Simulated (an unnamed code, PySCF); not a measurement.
# What LDA and CCSD(T) cost for CH3BrOZn

CH3BrOZn (SMILES [OH][Zn][CH2]Br) has 7 atoms, and is taken here as neutral and with spin multiplicity 1. A run at the CCSD(T)/def2-TZVPP level (216 basis functions) needed 2.9 min in the unnamed code, on 4 threads of an Arm Neoverse V2.

Neighbour distances include: C–Br 1.96 Å, Zn–O 1.77 Å, Zn–C 1.93 Å, O–H 0.96 Å. Single points, computed with the unnamed code. Each run used 4 threads of an Arm Neoverse V2.

| Method | Basis | Energy (hartree) | Correlation energy (hartree) | HOMO–LUMO gap (eV) | Dipole (D) | Wall time | Notes |
| --- | --- | --- | --- | --- | --- | --- | --- |
| LDA | def2-TZVPP (216 functions) | −4461.39476 | – | 4.40 | – | 1.3 s |  |
| BLYP-D4 | def2-TZVPP (216 functions) | −4468.84462 | – | 4.30 | – | 2.3 s |  |
| B97M-V | def2-TZVPP (216 functions) | −4467.90847 | – | 4.81 | – | 12 s |  |
| r²SCAN-D4 | def2-TZVPP (216 functions) | −4468.66495 | – | 4.91 | 3.06 | 5.5 s | also forces |
| CAM-B3LYP-D4 | def2-TZVPP (216 functions) | −4468.94854 | – | 8.58 | – | 4.3 s |  |
| HSE06-D4 | def2-TZVPP (216 functions) | −4468.07753 | – | 5.65 | – | 4.1 s |  |
| PBE0-D4 | def2-TZVPP (216 functions) | −4468.08053 | – | 6.41 | – | 3.7 s |  |
| B2PLYP | def2-TZVPP (216 functions) | −4468.00650 | – | – | – | 6.0 s | 20 frozen orbitals |
| MP2 | def2-QZVPP (393 functions) | −4466.44229 | −1.59320 | – | – | 20 s | 20 frozen orbitals |
| RPA@PBE | def2-TZVPP (216 functions) | −4466.37847 | −1.70428 | – | – | 5.0 s | 20 frozen orbitals |
| CCSD(T) | def2-TZVPP (216 functions) | −4465.96624 | −1.21463 | – | – | 2.9 min | 20 frozen orbitals |

On like hardware and at like settings, B2PLYP/def2-TZVPP took about 4.6 times as long as LDA/def2-TZVPP, RPA@PBE/def2-TZVPP about 3.8 times and CCSD(T)/def2-TZVPP about 130 times. No ratio to LDA/def2-TZVPP is drawn for r²SCAN-D4/def2-TZVPP or MP2/def2-QZVPP, since the runs differ in settings.

Another geometry was used too. Neighbour distances include: C–Br 1.94 Å, Zn–O 1.72 Å, Zn–C 2.01 Å, O–H 0.95 Å. Single points with forces, computed with PySCF 2.14.0. Hardware for each run: 1 thread of an Intel Xeon at 2.7 GHz.

| Method | Basis | Energy (hartree) | Correlation energy (hartree) | HOMO–LUMO gap (eV) | Dipole (D) | Notes |
| --- | --- | --- | --- | --- | --- | --- |
| HF | def2-SVP (106 functions) | −4464.03104 | – | 10.77 | 5.30 |  |
| PBE0 | def2-SVP (106 functions) | −4467.34599 | – | 5.62 | 4.12 |  |
| MP2 | 3-21G (73 functions) | −4443.37870 | −0.47618 | – | – | 16 frozen orbitals |

The CCSD(T)/def2-TZVPP run was launched with `dft run in.yaml --threads 4 --pin off --events-out ev --progress --plain --max-ram 10444MiB`.

Each time is the wall time of a single run on a host shared with other jobs, which makes it rough. The unnamed code was a development build of December 2026, and later builds may differ in speed. Unless noted, its times include a search for a lower state from other starts. The results hold for the settings shown, and need not be converged.
